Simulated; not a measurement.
The cost of calculations on C8H18S2

C8H18S2 (SMILES CCCCSSCCCC) has 28 atoms, and is taken here as neutral and with spin multiplicity 1. A run at the CCSD(T)/def2-TZVPP level (584 basis functions) finished in 9.8 min, on one NVIDIA H100 GPU and 4 threads of an AMD EPYC 7R13 (Zen 3).

Neighbour distances: S–S 2.03 Å, C–S 1.82 Å, C–C 1.52 Å, C–H 1.09 to 1.10 Å. Single points, run with an electronic-structure code. Each run used one NVIDIA H100 GPU and 4 threads of an AMD EPYC 7R13 (Zen 3).

Method     Basis                        Energy (hartree)  Correlation energy (hartree)  HOMO–LUMO gap (eV)  Dipole (D)  Wall time  Notes
PBE-D4     def2-TZVPP (584 functions)   −1111.46504       –                             4.16                1.87        14 s       also forces
r²SCAN-D4  def2-TZVPP (584 functions)   −1111.98557       –                             4.60                1.97        12 s       also forces
PBE0-D4    def2-TZVPP (584 functions)   −1111.58799       –                             6.33                –           11 s
ωB97M-V    def2-TZVPP (584 functions)   −1112.00521       –                             10.49               1.89        15 s       also forces
ωB97X-V    def2-TZVPP (584 functions)   −1112.03111       –                             10.83               –           11 s
B2PLYP     def2-TZVPP (584 functions)   −1111.66439       –                             –                   –           11 s       18 frozen orbitals
MP2        def2-QZVPP (1136 functions)  −1110.55029       −1.88593                      –                   –           55 s       18 frozen orbitals
CCSD(T)    def2-TZVPP (584 functions)   −1110.58549       −1.95822                      –                   –           9.8 min    18 frozen orbitals

No ratio to PBE-D4/def2-TZVPP is drawn for the higher levels, because of different settings or a GPU on a shared host.

The CCSD(T)/def2-TZVPP run was launched with:
    dft run in.yaml --threads 4 --pin off --events-out ev --progress --plain --max-ram 66560MiB --backend cuda --devices 0, --max-vram 37GiB

Times are wall-clock times, each measured once on a host shared with other jobs, which makes it rough. Other jobs may have used the GPU too. The times of the program are those of a development build of December 2026. Unless noted, its times include a search for a lower state from other starts. The results hold for the settings shown, and need not be converged.
